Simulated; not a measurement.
# The cost of calculations on BH5O

BH5O has 7 atoms, and is taken here as neutral and with spin multiplicity 1. A run at the CCSD(T)/def2-TZVPP level (132 basis functions) finished in 6.0 s, on 2 threads of an Arm Neoverse V1. Every run below took under ten seconds.

Neighbour distances: B–O 1.35 Å, O–H 0.96 Å, B–H 1.20 Å, H–H 0.75 Å. No bond of normal length joins BH3O and H2, which come within 3.05 Å. Single points, computed with an electronic-structure code. Each run used 2 threads of an Arm Neoverse V1.

| Method | Basis | Energy (hartree) | Correlation energy (hartree) | HOMO–LUMO gap (eV) | Wall time | Notes |
| --- | --- | --- | --- | --- | --- | --- |
| LDA | def2-TZVPP (132 functions) | −102.23318 | – | – | 0.45 s |  |
| PBE-D4 | def2-TZVPP (132 functions) | −102.98759 | – | – | 0.80 s |  |
| B97M-V | def2-TZVPP (132 functions) | −103.10790 | – | – | 3.3 s |  |
| r²SCAN-D4 | def2-TZVPP (132 functions) | −103.06299 | – | – | 1.5 s |  |
| B3LYP-D4 | def2-TZVPP (132 functions) | −103.14393 | – | – | 0.90 s |  |
| PBE0-D4 | def2-TZVPP (132 functions) | −102.99859 | – | 8.54 | 0.90 s |  |
| ωB97M-V | def2-TZVPP (132 functions) | −103.06849 | – | – | 3.2 s |  |
| B2PLYP | def2-TZVPP (132 functions) | −103.04463 | – | – | 1.4 s | 2 frozen orbitals |
| MP2 | def2-QZVPP (264 functions) | −102.92196 | −0.41059 | – | 4.3 s | 2 frozen orbitals |
| RPA@PBE | def2-TZVPP (132 functions) | −103.14049 | −0.65681 | – | 1.5 s | 2 frozen orbitals |
| CCSD(T) | def2-TZVPP (132 functions) | −102.92488 | −0.41936 | – | 6.0 s | 2 frozen orbitals |

On like hardware and at like settings, B2PLYP/def2-TZVPP took about 0.41 times as long as B97M-V/def2-TZVPP, RPA@PBE/def2-TZVPP about 0.45 times and CCSD(T)/def2-TZVPP about 1.8 times. A ratio under one can come from fewer iterations or a quieter host. No ratio to B97M-V/def2-TZVPP is drawn for B3LYP-D4/def2-TZVPP, PBE0-D4/def2-TZVPP or MP2/def2-QZVPP, because of different settings or a very short run.

The CCSD(T)/def2-TZVPP run was launched with `dft run in.yaml --threads 2 --pin off --events-out ev --progress --plain --max-ram 4352MiB`.

Times are wall-clock times, each measured once on a host shared with other jobs, which makes it rough. The program was a development build of December 2026, and later builds may differ in speed. Unless noted, its times include a search for a lower state from other starts. The results hold for the settings shown, and need not be converged.
